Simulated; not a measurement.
# Timings for C4H5BrF2Si: r²SCAN and PBE0

C4H5BrF2Si (SMILES F[SiH](F)CC#CCBr) has 13 atoms, and is taken here as neutral and with spin multiplicity 3, which need not be its ground state. A run at the PBE0/def2-SVPD level (231 basis functions) took 59 s, on 4 threads of an Arm Neoverse V1. Every run below took under five minutes.

Neighbour distances include: C–Br 1.99 Å, Si–F 1.62 Å, Si–C 1.88 Å, C–C 1.21 to 1.46 Å. Single point, computed with an electronic-structure code. Settings: def2-SVPD (231 functions); unrestricted. PBE0 took 59 s on 4 threads of an Arm Neoverse V1. Result: energy −3217.22561 hartree.

Another geometry was used too. Neighbour distances include: C–Br 1.98 Å, Si–F 1.60 Å, Si–C 1.90 Å, C–C 1.20 to 1.44 Å. Single point, run with an electronic-structure code. Settings: def2-SVP (159 functions); unrestricted; no search from other starts. r²SCAN-D4 took 7.5 s on 4 threads of an Arm Neoverse V1. Result: energy −3217.78257 hartree.

The PBE0/def2-SVPD run was launched with `dft run input.yaml --threads 4 --pin off --max-ram 7830MiB --events-out events.jsonl --progress --plain --runs-dir runs`.

Times are wall-clock times, each measured once on a host shared with other jobs, which makes it rough. The program was a development build of December 2026, and later builds may differ in speed. Unless noted, its times include a search for a lower state from other starts. Results belong to these settings; their convergence is not shown here.
